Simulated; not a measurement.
# MgAl32N32 at 2 levels of theory: results, times and hardware

The system is a supercell of composition MgAl32N32 with a charge of +1 per cell. A run at the HSE06 level (65 atoms, 1×1×1 shifted k mesh) needed 3.8 min, on 7 threads of an Arm Neoverse V2. Every run below took under five minutes.

Cell: 65 atoms, edges of 8.755 Å, angles of 90°, 10.33 Å³ per atom. Single point with forces, populations and analysis of states, computed with an electronic-structure code. Settings: plane waves to 420 eV with PAW; a 1×1×1 shifted k mesh; spin-polarised; symmetry off. HSE06 took 3.8 min on 7 threads of an Arm Neoverse V2. Result: gap 0.45 eV, largest force 0.250 eV/Å, net moment 1.00 μB.

At one k point in this cell, the results of HSE06 may be off.

Starting cell: 65 atoms, edges of 8.755 Å, angles of 90°, 10.33 Å³ per atom. Its atoms' positions may differ from those above. Relaxation of the atoms, run with an electronic-structure code. Further output: populations. Settings: plane waves to 420 eV with PAW; a 1×1×1 shifted k mesh; spin-polarised; symmetry off. PBEsol took 53 s on 7 threads of an Arm Neoverse V2. Result: gap 0.12 eV, net moment 1.00 μB.

The HSE06 run was launched with `dft run in.yaml --threads 7 --pin off --max-ram 13300MiB --runs-dir r --events-out ev --progress --plain`.

Each time is the wall time of a single run on a shared host, where other jobs can slow it. The times of the program are those of a development build of December 2026. With spin, its times can include a search for a lower state. Gaps lie between the cell's highest filled and lowest empty level on the k mesh. The 1×1×1 mesh is coarse, and a denser one would cost more. Some runs may not have reached the lowest state. The results hold for the settings shown, and need not be converged.
